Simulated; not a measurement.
# How long does CCSD(T) take for Be9O9?

Be9O9 has 18 atoms, and is taken here as neutral and with spin multiplicity 1. A run at the CCSD(T)/def2-SVP level (207 basis functions) finished in 7.0 s, on one NVIDIA H100 GPU and 2 threads of an AMD EPYC 7R13 (Zen 3), building on an earlier run.

Neighbour distances: Be–O 1.55 to 1.64 Å, Be–Be 2.09 Å. Single points, run with an electronic-structure code. Hardware for each run: one NVIDIA H100 GPU and 2 threads of an AMD EPYC 7R13 (Zen 3).

| Method | Basis | Energy (hartree) | Correlation energy (hartree) | HOMO–LUMO gap (eV) | Wall time | Notes |
| --- | --- | --- | --- | --- | --- | --- |
| LDA | def2-TZVP (450 functions) | −804.80701 | – | 5.13 | 4.2 s | no search from other starts; density fitting; started from an earlier run |
| PBE-D4 | def2-TZVP (450 functions) | −810.38231 | – | 5.05 | 4.8 s | no search from other starts; density fitting; started from an earlier run; also forces |
| B97M-V | def2-TZVP (450 functions) | −811.34211 | – | 5.53 | 8.0 s | no search from other starts; density fitting; started from an earlier run |
| r²SCAN-D4 | def2-TZVP (450 functions) | −810.97523 | – | 5.86 | 4.7 s | no search from other starts; density fitting; started from an earlier run |
| B3LYP-D4 | def2-TZVP (450 functions) | −811.45375 | – | 6.87 | 5.0 s | no search from other starts; density fitting; started from an earlier run; also forces |
| PBE0-D4 | def2-TZVP (450 functions) | −810.41658 | – | 7.39 | 5.5 s | no search from other starts; density fitting; started from an earlier run |
| PBE-QIDH | def2-SVPD (315 functions) | −809.21327 | – | – | 4.9 s | 9 frozen orbitals |
| MP2 | def2-TZVP (450 functions) | −809.84682 | −2.74650 | – | 2.9 s | 9 frozen orbitals; no search from other starts; started from an earlier run |
| RPA@PBE | def2-TZVP (450 functions) | −811.15164 | −4.21773 | – | 6.0 s | 9 frozen orbitals; no search from other starts; started from an earlier run |
| CCSD(T) | def2-SVP (207 functions) | −808.05355 | −1.98102 | – | 7.0 s | 9 frozen orbitals; no search from other starts; started from an earlier run |

No ratio to PBE-D4/def2-TZVP is drawn for the higher levels, because of different settings or a start from an earlier run.

The CCSD(T)/def2-SVP run was launched with `dft run in.yaml --threads 2 --pin off --events-out ev --progress --plain --max-ram 22528MiB --backend cuda --devices 0, --max-vram 18GiB`.

Times are wall-clock times, each measured once on a host shared with other jobs, which makes it rough. Other jobs may have used the GPU too. The program was a development build of December 2026, and later builds may differ in speed. Unless noted, its times include a search for a lower state from other starts. Results belong to these settings; their convergence is not shown here.
